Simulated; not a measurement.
# The cost of calculations on AlBPF3

AlBPF3 has 6 atoms, and is taken here as neutral and with spin multiplicity 1. A run at the r²SCAN-D4/def2-SVP level (92 basis functions) finished in 1.8 s, on 1 thread of an Intel Xeon Platinum 8488C (Sapphire Rapids). Every run below took under ten seconds.

Neighbour distances include: Al–P 2.28 Å, Al–F 1.65 to 1.66 Å, B–P 1.72 Å, Al–B 2.51 Å. Single points, computed with an electronic-structure code. Each run used 1 thread of an Intel Xeon Platinum 8488C (Sapphire Rapids).
- r²SCAN-D4 (def2-SVP, 92 functions; no search from other starts): 1.8 s; energy −907.74102 hartree, HOMO–LUMO gap 4.54 eV
- HF (STO-3G, 38 functions): 0.24 s; energy −894.52348 hartree

No cost ratio is given, since the runs differ in settings.

The r²SCAN-D4/def2-SVP run was launched with `dft run input.yaml --threads 1 --pin off --max-ram 2610MiB --events-out events.jsonl --progress --plain --runs-dir runs`.

Each time is the wall time of a single run on a shared host, where other jobs can slow it. The times of the program are those of a development build of December 2026. Unless noted, its times include a search for a lower state from other starts. The results hold for the settings shown, and need not be converged.
